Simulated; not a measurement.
# What PBE and CCSD(T) cost for H2S2O

H2S2O has 5 atoms, and is taken here as neutral and with spin multiplicity 1. A run at the CCSD(T)/def2-TZVPP level (143 basis functions) finished in 14 s, on 2 threads of an Intel Xeon Platinum 8259CL (Cascade Lake). Every run below took under a minute.

Neighbour distances: S–O 1.72 to 1.84 Å, S–H 1.35 Å, O–H 0.97 Å. Single points, run with an electronic-structure code. Settings: def2-TZVPP (143 functions). Hardware for each run: 2 threads of an Intel Xeon Platinum 8259CL (Cascade Lake).
- PBE-D4: 1.8 s; energy −872.33135 hartree
- r²SCAN-D4: 2.9 s; energy −872.64748 hartree
- B3LYP-D4: 1.9 s; energy −872.78822 hartree
- PBE0-D4: 1.8 s; energy −872.38674 hartree, HOMO–LUMO gap 3.12 eV
- ωB97M-V: 5.5 s; energy −872.68211 hartree
- CCSD(T) (11 frozen orbitals): 14 s; energy −871.67297 hartree, correlation energy −0.65056 hartree

On like hardware and at like settings, r²SCAN-D4 took about 1.6 times as long as PBE-D4, ωB97M-V about 3.0 times and CCSD(T) about 7.5 times.

The CCSD(T) run was launched with `dft run in.yaml --threads 2 --pin off --events-out ev --progress --plain --max-ram 4352MiB`.

Times are wall-clock times, each measured once on a host shared with other jobs, which makes it rough. The program was a development build of December 2026, and later builds may differ in speed. Unless noted, its times include a search for a lower state from other starts. Results belong to these settings; their convergence is not shown here.
